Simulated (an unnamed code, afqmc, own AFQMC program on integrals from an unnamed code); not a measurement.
# CH6N3: results and run times by method

CH6N3 has 10 atoms, and is taken here with a charge of +1 and with spin multiplicity 3, which need not be its ground state. A run at the CCSD(T)/def2-TZVPP level (208 basis functions) finished in 55 s in the unnamed code, on one NVIDIA H100 GPU and 1 thread of an AMD EPYC 7R13 (Zen 3).

Neighbour distances: C–N 1.33 Å, N–H 1.01 Å. The geometry need not be a minimum. Single points, computed with the unnamed code. Settings: unrestricted.

| Method | Basis | Energy (hartree) | Correlation energy (hartree) | Wall time | Hardware | Notes |
| --- | --- | --- | --- | --- | --- | --- |
| PBE | def2-TZVP (160 functions) | −205.37630 | – | 34 s | 1 thread, AMD EPYC 7R13 (Zen 3) |  |
| r²SCAN | def2-TZVP (160 functions) | −205.50754 | – | 43 s | 1 thread, AMD EPYC 7R13 (Zen 3) |  |
| B3LYP | def2-TZVP (160 functions) | −205.62172 | – | 31 s | 1 thread, AMD EPYC 7R13 (Zen 3) |  |
| PBE0 | def2-TZVP (160 functions) | −205.38332 | – | 37 s | 1 thread, AMD EPYC 7R13 (Zen 3) |  |
| ωB97M-V | def2-TZVP (160 functions) | −205.52123 | – | 80 s | 1 thread, AMD EPYC 7R13 (Zen 3) |  |
| B2PLYP | def2-TZVP (160 functions) | −205.43702 | – | 2.0 min | 1 thread, AMD EPYC 7R13 (Zen 3) | 4 frozen orbitals |
| MP2 | def2-QZVPP (408 functions) | −205.19413 | −0.79331 | 21 s | 1 × NVIDIA H100 + 1 thread, AMD EPYC 7R13 (Zen 3) | 4 frozen orbitals |
| CCSD(T) | def2-TZVPP (208 functions) | −205.19675 | −0.80740 | 55 s | 1 × NVIDIA H100 + 1 thread, AMD EPYC 7R13 (Zen 3) | 4 frozen orbitals |

No ratio to PBE/def2-TZVP is drawn for the higher levels, because of different hardware or settings or searches for a lower state.

The geometry is the same as above. Single point, run with afqmc (an in-house AFQMC program). Settings: def2-TZVP (160 functions); unrestricted; 24 correlated electrons; integrals made beforehand. AFQMC/CISD (phaseless, with the CISD trial state; statistical error 0.74 millihartree) result: energy −205.17624 hartree.

The CCSD(T)/def2-TZVPP run was launched with `dft run in.yaml --threads 1 --pin off --events-out ev --progress --plain --max-ram 24576MiB --backend cuda --devices 0, --max-vram 18GiB`.

Each time is the wall time of a single run on a host shared with other jobs, which makes it rough. Other jobs may have used the GPU too. The unnamed code was a development build of December 2026, and later builds may differ in speed. Unless noted, its times include a search for a lower state from other starts. The results hold for the settings shown, and need not be converged.
